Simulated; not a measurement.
# How long does CCSD(T) take for C20H30?

C20H30 (SMILES C1C2CC3CC1CC(C14CC5CC(CC(C5)C1)C4)(C2)C3) has 50 atoms, and is taken here as neutral and with spin multiplicity 1. A run at the CCSD(T)/def2-SVP level (430 basis functions) took 56 s, on one NVIDIA H100 GPU and 11 threads of an AMD EPYC 7R13 (Zen 3). Every run below took under a minute.

Neighbour distances: C–C 1.53 to 1.57 Å, C–H 1.09 to 1.10 Å. Single points, computed with an electronic-structure code. Each one ran with one NVIDIA H100 GPU and 11 threads of an AMD EPYC 7R13 (Zen 3).

| Method | Basis | Energy (hartree) | Correlation energy (hartree) | HOMO–LUMO gap (eV) | Wall time | Notes |
| --- | --- | --- | --- | --- | --- | --- |
| LDA | def2-TZVPP (1040 functions) | −773.27925 | – | 6.06 | 3.7 s |  |
| revPBE-D4 | def2-TZVPP (1040 functions) | −780.46228 | – | 6.21 | 3.8 s |  |
| B97M-V | def2-TZVPP (1040 functions) | −780.59131 | – | 6.59 | 7.0 s |  |
| r²SCAN-D4 | def2-TZVPP (1040 functions) | −780.07703 | – | 6.97 | 6.5 s | also forces |
| HSE06-D4 | def2-TZVPP (1040 functions) | −779.59776 | – | 7.39 | 4.5 s |  |
| PBE0-D4 | def2-TZVPP (1040 functions) | −779.65078 | – | 8.15 | 4.1 s |  |
| r²SCANh-D4 | def2-TZVPP (1040 functions) | −780.05771 | – | 7.65 | 5.0 s |  |
| B2PLYP | def2-TZVPP (1040 functions) | −779.78304 | – | – | 9.0 s | 20 frozen orbitals |
| MP2 | def2-TZVPP (1040 functions) | −778.53523 | −3.40675 | – | 5.5 s | 20 frozen orbitals |
| RPA@PBE | def2-TZVPP (1040 functions) | −780.47186 | −5.53049 | – | 10 s | 20 frozen orbitals |
| CCSD(T) | def2-SVP (430 functions) | −777.42096 | −3.10516 | – | 56 s | 20 frozen orbitals |

No ratio to LDA/def2-TZVPP is drawn for the higher levels, because of different settings or a GPU on a shared host.

The CCSD(T)/def2-SVP run was launched with `dft run in.yaml --threads 11 --pin off --events-out ev --progress --plain --max-ram 120832MiB --backend cuda --devices 0, --max-vram 75GiB`.

Times are wall-clock times, each measured once on a shared host, where other jobs can slow it. The program was a development build of December 2026, and later builds may differ in speed. Unless noted, its times include a search for a lower state from other starts. Results belong to these settings; their convergence is not shown here.
